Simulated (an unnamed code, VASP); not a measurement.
# How long does HSE06 take for CaZn30S32?

The system is a supercell of composition CaZn30S32. A run at the HSE06 level (63 atoms, 1×1×1 shifted k mesh) took 82 s in the unnamed code, on one NVIDIA H100 GPU and 4 threads of an AMD EPYC 7R13 (Zen 3).

Cell: 63 atoms, edges of 10.713 Å, angles of 90°, 19.51 Å³ per atom. Single point with forces, populations and analysis of states, computed with the unnamed code. Settings: plane waves to 420 eV with PAW; a 1×1×1 shifted k mesh; no spin polarisation; symmetry off. HSE06 took 82 s on one NVIDIA H100 GPU and 4 threads of an AMD EPYC 7R13 (Zen 3). Result: largest force 0.129 eV/Å.

At one k point in this cell, the results of HSE06 may be off.

The cell is the same as above. Single point with forces, stress and fields on a grid, run with VASP 6.6.1. Settings: plane waves to 400 eV with PAW (Ca_sv, S, Zn); a 1×1×1 shifted k mesh; no spin polarisation; symmetry off. PBEsol result: no gap, pressure 0.4 GPa, largest force 0.120 eV/Å.

The HSE06 run was launched with `dft run in.yaml --threads 4 --pin off --max-ram 61750MiB --runs-dir r --events-out ev --progress --plain --backend cuda --devices 0, --max-vram 37GiB`.

Times are wall-clock times, each measured once on a shared host, where other jobs can slow it. Other jobs may have used the GPU too. The unnamed code was a development build of December 2026, and later builds may differ in speed. The 1×1×1 mesh is coarse, and a denser one would cost more. The results hold for the settings shown, and need not be converged.
